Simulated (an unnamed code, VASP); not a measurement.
# The cost of calculations on Bi2Te2O

The system is a crystal of composition Bi2Te2O. A run at the r²SCAN level (5 atoms, 12×12×12 k mesh) needed 59 s in the unnamed code, on 1 thread of an Intel Xeon 6975P-C (Granite Rapids).

Starting cell: 5 atoms, space group R-3m, edges of 9.467 Å, angles of 25°, 26.69 Å³ per atom. Relaxation of cell and atoms, computed with VASP 6.6.1. Settings: plane waves to 600 eV with PAW (Bi_d, O, Te); a 3×3×3 k mesh; no spin polarisation; PBE. Result: relaxed volume 27.68 Å³/atom, gap 0.19 eV.

Another cell: 5 atoms, space group R-3m, edges of 10.532 Å, angles of 22.5°, 29.95 Å³ per atom. Single point with forces and stress, run with the unnamed code. Settings: plane waves to 500 eV with PAW; a 12×12×12 k mesh; no spin polarisation. r²SCAN took 59 s on 1 thread of an Intel Xeon 6975P-C (Granite Rapids). Result: gap 0.97 eV, pressure −1.2 GPa, largest force 0.210 eV/Å.

The r²SCAN run was launched with `dft run input.yaml --threads 1 --pin off --max-ram 2560MiB --backend cpu --events-out ev --progress --plain --runs-dir out`.

Each time is the wall time of a single run on a shared host, where other jobs can slow it. The unnamed code was a development build of December 2026, and later builds may differ in speed. Gaps are read on the k mesh, which can miss the band edges. Results belong to these settings; their convergence is not shown here.
